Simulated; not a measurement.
# What PBE and HSE06 cost for CuSi47C47

The system is a supercell of composition CuSi47C47. A run at the HSE06 level (95 atoms, 1×1×1 shifted k mesh) finished in 14 min, on 8 threads of an Arm Neoverse V2, building on an earlier run.

Cell: 95 atoms, edges of 10.718, 10.718 and 10.129 Å, angles of 90°, 90° and 120°, 10.61 Å³ per atom. Single points with forces, run with an electronic-structure code. Settings: spin-polarised; total moment held. Hardware for each run: 8 threads of an Arm Neoverse V2.

| Method | Basis | k mesh | Gap (eV) | Largest force (eV/Å) | Net moment (μB) | Wall time | Notes |
| --- | --- | --- | --- | --- | --- | --- | --- |
| PBE | PAW (an earlier set), 420 eV | 2×2×2 shifted | 0.10 | 0.076 | 1.00 | 2.4 min | started from an earlier run; also populations, field gradients and analysis of states |
| r²SCAN | PAW (an earlier set), 500 eV | 1×1×1 shifted | 0.27 | 0.186 | 1.00 | 65 s |  |
| HSE06 | PAW (an earlier set), 420 eV | 1×1×1 shifted | – | 0.375 | – | 14 min | started from an earlier run; also populations, field gradients and analysis of states |

No ratio to PBE is drawn for r²SCAN or HSE06, since the runs differ in settings. At one k point in this cell, the results of HSE06 may be off.

The HSE06 run was launched with `dft run input.yaml --threads 8 --pin off --max-ram 18841MiB --backend cpu --events-out ev --progress --plain --runs-dir out`.

Times are wall-clock times, each measured once on a host shared with other jobs, which makes it rough. The program was a development build of December 2026, and later builds may differ in speed. With spin, its times can include a search for a lower state. Gaps lie between the cell's highest filled and lowest empty level on the k mesh. The results hold for the settings shown, and need not be converged.
